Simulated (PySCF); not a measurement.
# The cost of calculations on C3H11BSi2

C3H11BSi2 (SMILES BC1CC[SiH2][SiH2]1) has 17 atoms, and is taken here as neutral and with spin multiplicity 1. An NMR calculation at the PBE0/pcSseg-1 level (171 basis functions) finished in 54 s in PySCF, on 1 thread of an Intel Xeon at 2.5 GHz. Every run below took under five minutes.

Neighbour distances include: Si–Si 2.35 Å, Si–C 1.90 to 1.96 Å, C–C 1.53 to 1.54 Å, B–C 1.52 Å. NMR calculations, computed with PySCF 2.14.0 (with in-house routines). Settings: pcSseg-1 (171 functions); density fitting. Hardware for each run: 1 thread of an Intel Xeon at 2.5 GHz.

| Method | Mean C shielding (ppm) | Mean H shielding (ppm) | HOMO–LUMO gap (eV) | Wall time | Notes |
| --- | --- | --- | --- | --- | --- |
| CAM-B3LYP | 148.2 | 28.14 | 9.06 | 61 s |  |
| PBE0 | 148.8 | 27.96 | 6.66 | 54 s | continuum solvent, chloroform |

No ratio is drawn from the two times, since the runs differ in settings.

Each time is the wall time of a single run on a shared host, where other jobs can slow it. Results belong to these settings; their convergence is not shown here.
